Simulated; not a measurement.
# GeSi2H6 at 2 levels of theory: results, times and hardware

GeSi2H6 has 9 atoms, and is taken here as neutral and with spin multiplicity 1. A run at the r²SCAN-D4/def2-SVP level (98 basis functions) took 1.5 s, on 2 threads of an Intel Xeon at 2.7 GHz.

Neighbour distances: Ge–Si 2.34 to 2.35 Å, Ge–H 1.54 Å, Si–H 1.48 Å. Single points, computed with an electronic-structure code. Each run used 2 threads of an Intel Xeon at 2.7 GHz.

| Method | Basis | Energy (hartree) | Wall time | Notes |
| --- | --- | --- | --- | --- |
| r²SCAN-D4 | def2-SVP (98 functions) | −2658.97537 | 1.5 s | no search from other starts |
| HF | STO-3G (42 functions) | −2626.29491 | 0.27 s |  |

No cost ratio is given, since the runs differ in settings.

The r²SCAN-D4/def2-SVP run was launched with `dft run input.yaml --threads 2 --pin off --max-ram 4350MiB --events-out events.jsonl --progress --plain --runs-dir runs`.

Times are wall-clock times, each measured once on a host shared with other jobs, which makes it rough. The times of the program are those of a development build of December 2026. Unless noted, its times include a search for a lower state from other starts. Results belong to these settings; their convergence is not shown here.
